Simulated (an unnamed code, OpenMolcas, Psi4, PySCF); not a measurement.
What PBE and CCSD(T) cost for SrF

SrF has 2 atoms, and is taken here with a charge of +1 and with spin multiplicity 1. A run at the CCSD(T)/def2-TZVPP level (71 basis functions) needed 2.5 s in the unnamed code, on 1 thread of an Arm Neoverse V2.

Neighbour distances: Sr–F 2.08 Å. Single points, run with the unnamed code.

Method    Basis                      Energy (hartree)  Correlation energy (hartree)  HOMO–LUMO gap (eV)  Wall time  Hardware                   Notes
BLYP      def2-TZVPP (71 functions)  −130.42054        –                             4.49                2.3 s      1 thread, Arm Neoverse V2  core potential
PBE       def2-TZVPP (71 functions)  −130.36122        –                             4.72                2.1 s      1 thread, Arm Neoverse V2  core potential
r²SCAN    def2-TZVPP (71 functions)  −130.43055        –                             5.92                4.5 s      1 thread, Arm Neoverse V2  core potential
HF        def2-TZVPP (71 functions)  −129.71755        –                             13.60               0.54 s     1 thread, Arm Neoverse V2  core potential
HSE06     def2-TZVPP (71 functions)  −130.34610        –                             6.36                2.5 s      1 thread, Arm Neoverse V2  core potential
PBE0      def2-TZVPP (71 functions)  −130.35147        –                             7.10                2.3 s      1 thread, Arm Neoverse V2  core potential
ωB97M-V   def2-TZVPP (71 functions)  −130.36729        –                             10.55               24 s       1 thread, Arm Neoverse V2  core potential
PBE-QIDH  def2-TZVPP (71 functions)  −130.30144        –                             –                   3.3 s      1 thread, Arm Neoverse V2  1 frozen orbital; core potential
MP2       def2-TZVPP (71 functions)  −130.16639        −0.44884                      –                   0.62 s     1 thread, Arm Neoverse V2  1 frozen orbital; core potential
RPA@PBE   def2-TZVPP (71 functions)  −130.37329        −0.68204                      –                   3.6 s      1 thread, Arm Neoverse V2  1 frozen orbital; core potential
CCSD(T)   def2-TZVPP (71 functions)  −130.18794        −0.47039                      –                   2.5 s      1 thread, Arm Neoverse V2  1 frozen orbital; core potential
CCSDT     STO-3G (27 functions)      −3197.06933       −0.06597                      –                   0.52 s     1 thread, Arm Neoverse V1  15 frozen orbitals
CCSDT(Q)  STO-3G (27 functions)      −3197.07333       −0.06996                      –                   0.83 s     1 thread, Arm Neoverse V1  15 frozen orbitals
CCSDTQ    STO-3G (27 functions)      −3197.07032       −0.06696                      –                   11 s       1 thread, Arm Neoverse V1  15 frozen orbitals
full CI   STO-3G (27 functions)      −3197.07030       –                             –                   1.0 s      1 thread, Arm Neoverse V1  15 frozen orbitals

With matching settings and hardware, ωB97M-V/def2-TZVPP took about 11 times as long as PBE/def2-TZVPP, PBE-QIDH/def2-TZVPP about 1.6 times and RPA@PBE/def2-TZVPP about 1.7 times. No ratio to PBE/def2-TZVPP is drawn for some of the others, because of different hardware or settings or a very short run. MP2/def2-TZVPP gives 95 % of the correlation energy of CCSD(T)/def2-TZVPP. The T1 diagnostic reaches 0.052, so coupled cluster is less dependable here than usual.

The geometry is the same as above. Single points, run with Psi4 1.11. Settings: def2-TZVPP (71 functions); core potential.

Method      Energy (hartree)  Correlation energy (hartree)  HOMO–LUMO gap (eV)  Hardware                                                Notes
PBE         −130.36122        –                             4.72                1 thread, Intel Xeon at 2.5 GHz (Skylake/Cascade Lake)
TPSS        −130.46293        –                             4.94                1 thread, Intel Xeon at 2.5 GHz (Skylake/Cascade Lake)
HF          −129.71755        –                             13.60               1 thread, Intel Xeon at 2.5 GHz (Skylake/Cascade Lake)  also forces
HSE06       −130.36069        –                             6.36                1 thread, Intel Xeon at 2.5 GHz (Skylake/Cascade Lake)
DSD-PBEP86  −130.24718        –                             –                   1 thread, AMD EPYC 9R45 (Zen 5)                         1 frozen orbital; density fitting for correlation
MP2         −130.16639        −0.44884                      –                   1 thread, Intel Xeon at 2.5 GHz (Skylake/Cascade Lake)  1 frozen orbital
MP3         −130.17085        −0.45330                      –                   1 thread, AMD EPYC 9R45 (Zen 5)                         1 frozen orbital
CCSD(T)     −130.18794        −0.47039                      –                   1 thread, Intel Xeon at 2.5 GHz (Skylake/Cascade Lake)  1 frozen orbital

MP2 gives 95 % of the correlation energy of CCSD(T).

The geometry is the same as above. Single points, run with PySCF 2.14.0. Settings: STO-6G (27 functions). Each one ran with 1 thread of an Arm Neoverse V1.

Method   Energy (hartree)  Correlation energy (hartree)  HOMO–LUMO gap (eV)  Notes
PBE      −3216.91798       –                             1.30
r²SCAN   −3217.53264       –                             1.70
B3LYP    −3217.46525       –                             3.05
B2PLYP   −3217.00046       –                             –                   15 frozen orbitals
MP2      −3215.61370       −0.04052                      –                   15 frozen orbitals
CISD     −3215.62385       −0.05067                      –                   15 frozen orbitals
CCSD(T)  −3215.63366       −0.06048                      –                   15 frozen orbitals
CCSDTQ   −3215.63262       −0.05944                      –                   15 frozen orbitals

CCSDTQ lies 1.04 millihartree above CCSD(T). The T1 diagnostic reaches 0.047, so coupled cluster is less dependable here than usual.

The geometry is the same as above. Single points, run with OpenMolcas 26.06. Settings: def2-TZVPP (71 functions); core potential. Each one ran with 1 thread of an Arm Neoverse V1.

Method   Energy (hartree)  Correlation energy (hartree)  HOMO–LUMO gap (eV)  Notes
PBE      −130.36122        –                             4.72
r²SCAN   −130.43057        –                             5.92
HF       −129.71755        –                             13.60
PBE0     −130.35147        –                             7.10
B2PLYP   −130.34078        –                             –                   1 frozen orbital
MP2      −130.16639        −0.44884                      –                   1 frozen orbital
CCSD(T)  −130.18794        −0.47039                      –                   1 frozen orbital

MP2 gives 95 % of the correlation energy of CCSD(T).

The CCSD(T)/def2-TZVPP (unnamed code) run was launched with:
    dft run in.yaml --threads 1 --pin off --max-ram 3480MiB --events-out events.jsonl --progress --plain --runs-dir runs

Each time is the wall time of a single run on a shared host, where other jobs can slow it. The unnamed code was a development build of December 2026, and later builds may differ in speed. Unless noted, its times include a search for a lower state from other starts. Results belong to these settings; their convergence is not shown here.
